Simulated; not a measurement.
# C5H5N: results and run times by method

C5H5N (SMILES C#CCNC#C) has 11 atoms, and is taken here as neutral and with spin multiplicity 1. A run at the CCSD(T)/def2-TZVPP level (256 basis functions) needed 2.9 min, on 4 threads of an Arm Neoverse V1.

Neighbour distances: C–N 1.34 to 1.46 Å, C–C 1.20 to 1.46 Å, N–H 1.01 Å, C–H 1.06 to 1.09 Å. Single points, computed with an electronic-structure code. Hardware for each run: 4 threads of an Arm Neoverse V1.

| Method | Basis | Energy (hartree) | Correlation energy (hartree) | HOMO–LUMO gap (eV) | Dipole (D) | Wall time | Notes |
| --- | --- | --- | --- | --- | --- | --- | --- |
| PBE-D4 | def2-TZVPP (256 functions) | −247.91306 | – | 4.69 | 1.45 | 2.4 s | also forces |
| r²SCAN-D4 | def2-TZVPP (256 functions) | −248.07470 | – | 5.23 | 1.47 | 4.6 s | also forces |
| B3LYP-D4 | def2-TZVPP (256 functions) | −248.24629 | – | 6.41 | 1.43 | 4.4 s | also forces |
| PBE0-D4 | def2-TZVPP (256 functions) | −247.92660 | – | 6.91 | – | 2.7 s |  |
| ωB97X-V | def2-TZVPP (256 functions) | −248.14665 | – | 11.31 | – | 7.0 s |  |
| B2PLYP | def2-TZVPP (256 functions) | −248.01531 | – | – | – | 5.5 s | 6 frozen orbitals |
| MP2 | def2-QZVPP (492 functions) | −247.68910 | −1.03586 | – | – | 23 s | 6 frozen orbitals |
| CCSD(T) | def2-TZVPP (256 functions) | −247.69035 | −1.04754 | – | – | 2.9 min | 6 frozen orbitals |

At the same numerical settings on the same kind of machine, r²SCAN-D4/def2-TZVPP took about 1.9 times as long as PBE-D4/def2-TZVPP, and B3LYP-D4/def2-TZVPP about 1.8 times. No ratio to PBE-D4/def2-TZVPP is drawn for the other higher levels, since the runs differ in settings.

The CCSD(T)/def2-TZVPP run was launched with `dft run in.yaml --threads 4 --pin off --events-out ev --progress --plain --max-ram 10444MiB`.

Each time is the wall time of a single run on a shared host, where other jobs can slow it. The times of the program are those of a development build of December 2026. Unless noted, its times include a search for a lower state from other starts. Results belong to these settings; their convergence is not shown here.
